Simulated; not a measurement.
# What r²SCAN and CCSD(T) cost for AlNH5O2

AlNH5O2 (SMILES [NH2][Al]([OH])[OH2+]) has 9 atoms, and is taken here with a charge of +1 and with spin multiplicity 1. A run at the CCSD(T)/def2-TZVP level (160 basis functions) needed 9.6 s, on 2 threads of an Intel Xeon 6975P-C (Granite Rapids). Every run below took under ten seconds.

Neighbour distances: Al–O 1.67 to 1.89 Å, Al–N 1.74 Å, O–H 0.97 to 0.98 Å, N–H 1.02 to 1.03 Å. Single points, computed with an electronic-structure code. Hardware for each run: 2 threads of an Intel Xeon 6975P-C (Granite Rapids).
- PBE0 (def2-TZVPD, 205 functions; also forces): 2.8 s; energy −450.27675 hartree, HOMO–LUMO gap 6.49 eV
- CCSD(T) (def2-TZVP, 160 functions; 8 frozen orbitals): 9.6 s; energy −449.81143 hartree, correlation energy −0.80168 hartree

No ratio is drawn from the two times, since the runs differ in settings.

Another geometry was used too. Neighbour distances: Al–O 1.62 to 1.84 Å, Al–N 1.77 Å, O–H 0.95 to 0.97 Å, N–H 1.02 Å. Single point, computed with an electronic-structure code. Settings: def2-SVP (85 functions); no search from other starts. r²SCAN-D4 took 0.58 s on 2 threads of an Intel Xeon 6975P-C (Granite Rapids). Result: energy −450.13932 hartree, HOMO–LUMO gap 5.21 eV.

The CCSD(T)/def2-TZVP run was launched with `dft run input.yaml --threads 2 --pin off --max-ram 4350MiB --events-out events.jsonl --progress --plain --runs-dir runs`.

Times are wall-clock times, each measured once on a host shared with other jobs, which makes it rough. The program was a development build of December 2026, and later builds may differ in speed. Unless noted, its times include a search for a lower state from other starts. Results belong to these settings; their convergence is not shown here.
